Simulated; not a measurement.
# Timings for CH4ClFSn: LDA, CCSD(T) and more

CH4ClFSn (SMILES [CH3][SnH]([F])[Cl]) has 8 atoms, and is taken here as neutral and with spin multiplicity 1. A run at the CCSD(T)/def2-TZVPP level (210 basis functions) needed 54 s, on 4 threads of an Intel Xeon Platinum 8488C (Sapphire Rapids). Every run below took under a minute.

Neighbour distances include: Sn–Cl 2.32 Å, Sn–F 1.92 Å, Sn–C 2.11 Å, Sn–H 1.70 Å. Single points, computed with an electronic-structure code. Settings: core potential. Hardware for each run: 4 threads of an Intel Xeon Platinum 8488C (Sapphire Rapids).

| Method | Basis | Energy (hartree) | Correlation energy (hartree) | HOMO–LUMO gap (eV) | Dipole (D) | Wall time | Notes |
| --- | --- | --- | --- | --- | --- | --- | --- |
| LDA | def2-TZVPP (210 functions) | −812.15565 | – | 5.47 | – | 0.75 s |  |
| BLYP-D4 | def2-TZVPP (210 functions) | −814.93239 | – | 5.48 | – | 1.1 s |  |
| B97M-V | def2-TZVPP (210 functions) | −814.86203 | – | 6.31 | – | 4.4 s |  |
| r²SCAN-D4 | def2-TZVPP (210 functions) | −814.99800 | – | 6.24 | 3.67 | 2.4 s | also forces |
| CAM-B3LYP-D4 | def2-TZVPP (210 functions) | −814.96861 | – | 10.26 | – | 2.2 s |  |
| HSE06-D4 | def2-TZVPP (210 functions) | −814.70734 | – | 7.15 | – | 1.9 s |  |
| PBE0-D4 | def2-TZVPP (210 functions) | −814.72373 | – | 7.93 | – | 1.8 s |  |
| B2PLYP | def2-TZVPP (210 functions) | −814.58033 | – | – | – | 2.9 s | 11 frozen orbitals |
| MP2 | def2-QZVPP (386 functions) | −813.87740 | −1.21279 | – | – | 8.5 s | 11 frozen orbitals |
| RPA@PBE | def2-TZVPP (210 functions) | −814.03616 | −1.45376 | – | – | 2.9 s | 11 frozen orbitals |
| CCSD(T) | def2-TZVPP (210 functions) | −813.64382 | −1.00186 | – | – | 54 s | 11 frozen orbitals |

On like hardware and at like settings, B2PLYP/def2-TZVPP took about 2.5 times as long as BLYP-D4/def2-TZVPP, RPA@PBE/def2-TZVPP about 2.5 times and CCSD(T)/def2-TZVPP about 47 times. No ratio to BLYP-D4/def2-TZVPP is drawn for r²SCAN-D4/def2-TZVPP or MP2/def2-QZVPP, since the runs differ in settings.

The CCSD(T)/def2-TZVPP run was launched with `dft run in.yaml --threads 4 --pin off --events-out ev --progress --plain --max-ram 10444MiB`.

Each time is the wall time of a single run on a shared host, where other jobs can slow it. The program was a development build of December 2026, and later builds may differ in speed. Unless noted, its times include a search for a lower state from other starts. Results belong to these settings; their convergence is not shown here.
